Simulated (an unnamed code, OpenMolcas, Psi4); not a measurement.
AlNH4

AlNH4 has 6 atoms, and is taken here with a charge of +1 and with spin multiplicity 2. A run at the B3LYP/aug-cc-pVDZ level (86 basis functions) finished in Psi4, on 1 thread of an Intel Xeon 6975P-C (Granite Rapids).

Neighbour distances: Al–N 1.78 Å, Al–H 1.54 Å, N–H 1.01 Å. Single points, computed with the unnamed code. Settings: STO-3G (18 functions); unrestricted. Each run used 1 thread of an Intel Xeon Platinum 8488C (Sapphire Rapids).

Method    Energy (hartree)  Correlation energy (hartree)  Wall time  Notes
BLYP      −295.63585        –                             1.7 s
PBE       −295.46767        –                             1.6 s
r²SCAN    −295.63916        –                             3.6 s
HF        −294.89813        –                             0.14 s
HSE06     −295.50777        –                             1.6 s
PBE0      −295.51632        –                             1.4 s
ωB97M-V   −295.69339        –                             15 s
B2PLYP    −295.47275        –                             1.7 s      6 frozen orbitals
MP2       −294.96297        −0.06483                      0.14 s     6 frozen orbitals
RPA@PBE   −295.04814        −0.19318                      1.7 s      6 frozen orbitals
CCSD(T)   −294.99288        −0.09474                      0.26 s     6 frozen orbitals
CCSDT     −294.99329        −0.09515                      1.1 s      6 frozen orbitals
CCSDT(Q)  −294.99333        −0.09519                      1.3 s      6 frozen orbitals
CCSDTQ    −294.99334        −0.09520                      30 s       6 frozen orbitals
full CI   −294.99333        –                             6.3 s      6 frozen orbitals

No ratio to PBE is drawn for the higher levels, because of different settings or searches for a lower state. CCSDTQ lies 0.46 millihartree below CCSD(T).

The geometry is the same as above. Single points, run with Psi4 1.11. Settings: aug-cc-pVDZ (86 functions); unrestricted. Each one ran with 1 thread of an Intel Xeon 6975P-C (Granite Rapids).

Method  Energy (hartree)  Notes
BLYP    −299.23951        also forces
TPSS    −299.29308
B3LYP   −299.28034

Another geometry was used too. Neighbour distances: Al–N 1.77 Å, Al–H 1.54 Å, N–H 1.01 Å. Single points, computed with OpenMolcas 26.06. Settings: STO-3G (18 functions). Hardware for each run: 1 thread of an Arm Neoverse V1.

Method   Energy (hartree)  Notes
PBE      −295.46071        unrestricted
r²SCAN   −295.63134        unrestricted
HF       −294.89628        unrestricted
B3LYP    −295.69057        unrestricted
CCSD(T)  −294.98900        6 frozen orbitals; restricted open-shell

The B3LYP/aug-cc-pVDZ run was launched with:
    psi4 -n 1 calc.inp calc.out

Times are wall-clock times, each measured once on a host shared with other jobs, which makes it rough. The times of the unnamed code are those of a development build of December 2026. Unless noted, its times include a search for a lower state from other starts. The results hold for the settings shown, and need not be converged.
